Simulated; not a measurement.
# GeNH2: results and run times by method

GeNH2 has 4 atoms, and is taken here as neutral and with spin multiplicity 6, which need not be its ground state. A run at the CCSDT(Q)/cc-pVTZ level (101 basis functions) needed 23 s, on one NVIDIA H100 GPU and 2 threads of an AMD EPYC 7R13 (Zen 3). Every run below took under a minute.

Neighbour distances: Ge–N 1.93 Å, Ge–H 1.56 Å, N–H 1.03 Å. Single points, computed with an electronic-structure code. Settings: unrestricted.

| Method | Basis | Energy (hartree) | Correlation energy (hartree) | Wall time | Hardware | Notes |
| --- | --- | --- | --- | --- | --- | --- |
| PBE | cc-pVTZ (101 functions) | −2132.24127 | – | 6.0 s | 1 × NVIDIA H100 + 2 threads, AMD EPYC 7R13 (Zen 3) |  |
| r²SCAN | cc-pVTZ (101 functions) | −2132.59047 | – | 7.5 s | 1 × NVIDIA H100 + 2 threads, AMD EPYC 7R13 (Zen 3) |  |
| HF | cc-pVTZ (101 functions) | −2130.73354 | – | 1.7 s | 1 thread, AMD EPYC 7R13 (Zen 3) |  |
| B3LYP | cc-pVTZ (101 functions) | −2132.66739 | – | 5.5 s | 1 × NVIDIA H100 + 2 threads, AMD EPYC 7R13 (Zen 3) |  |
| PBE0 | cc-pVTZ (101 functions) | −2132.30008 | – | 7.0 s | 1 × NVIDIA H100 + 2 threads, AMD EPYC 7R13 (Zen 3) |  |
| ωB97M-V | cc-pVTZ (101 functions) | −2132.47436 | – | 7.5 s | 1 × NVIDIA H100 + 2 threads, AMD EPYC 7R13 (Zen 3) |  |
| B2PLYP | cc-pVTZ (101 functions) | −2132.16153 | – | 5.5 s | 1 × NVIDIA H100 + 2 threads, AMD EPYC 7R13 (Zen 3) | 15 frozen orbitals |
| MP2 | cc-pVDZ (51 functions) | −2130.80303 | −0.16344 | 3.2 s | 1 thread, Intel Xeon at 2.5 GHz | 15 frozen orbitals; density fitting |
| RPA@PBE | cc-pVTZ (101 functions) | −2131.13123 | −0.44083 | 4.2 s | 1 × NVIDIA H100 + 2 threads, AMD EPYC 7R13 (Zen 3) | 15 frozen orbitals |
| CCSD(T) | cc-pVTZ (101 functions) | −2130.98715 | −0.25359 | 8.5 s | 1 × NVIDIA H100 + 2 threads, AMD EPYC 7R13 (Zen 3) | 15 frozen orbitals |
| CCSDT(Q) | cc-pVTZ (101 functions) | −2130.98905 | −0.25548 | 23 s | 1 × NVIDIA H100 + 2 threads, AMD EPYC 7R13 (Zen 3) | 15 frozen orbitals |

No ratio to PBE/cc-pVTZ is drawn for the higher levels, because of different hardware or settings or searches for a lower state. CCSDT(Q)/cc-pVTZ lies 1.90 millihartree below CCSD(T)/cc-pVTZ.

The CCSDT(Q)/cc-pVTZ run was launched with `dft run in.yaml --threads 2 --pin off --events-out ev --progress --plain --max-ram 24576MiB --backend cuda --devices 0, --max-vram 18GiB`.

Each time is the wall time of a single run on a host shared with other jobs, which makes it rough. Other jobs may have used the GPU too. The program was a development build of December 2026, and later builds may differ in speed. Unless noted, its times include a search for a lower state from other starts. The results hold for the settings shown, and need not be converged.
